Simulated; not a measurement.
# Ca2HgSn: results and run times by method

The system is a crystal of composition Ca2HgSn. A relaxation of cell and atoms at the r²SCAN level (4 atoms, 8×8×8 k mesh) took 45 s, on 1 thread of an Arm Neoverse V2.

Starting cell: 4 atoms, space group Fm-3m, edges of 5.414 Å, angles of 60°, 28.05 Å³ per atom. Relaxations of cell and atoms, run with an electronic-structure code. Settings: an 8×8×8 k mesh; no spin polarisation.
- PBE (plane waves to 420 eV with PAW): 36 s on 1 thread of an Arm Neoverse N1; relaxed volume 28.42 Å³/atom, gap 0.16 eV
- r²SCAN (plane waves to 500 eV with PAW): 45 s on 1 thread of an Arm Neoverse V2; relaxed volume 27.87 Å³/atom, gap 0.15 eV

No ratio is drawn from the two times, since the runs differ in hardware and settings.

The r²SCAN run was launched with `dft run input.yaml --threads 1 --pin off --max-ram 2560MiB --backend cpu --events-out ev --progress --plain --runs-dir out`.

Times are wall-clock times, each measured once on a shared host, where other jobs can slow it. The program was a development build of December 2026, and later builds may differ in speed. Gaps are read on the k mesh, which can miss the band edges. The results hold for the settings shown, and need not be converged.
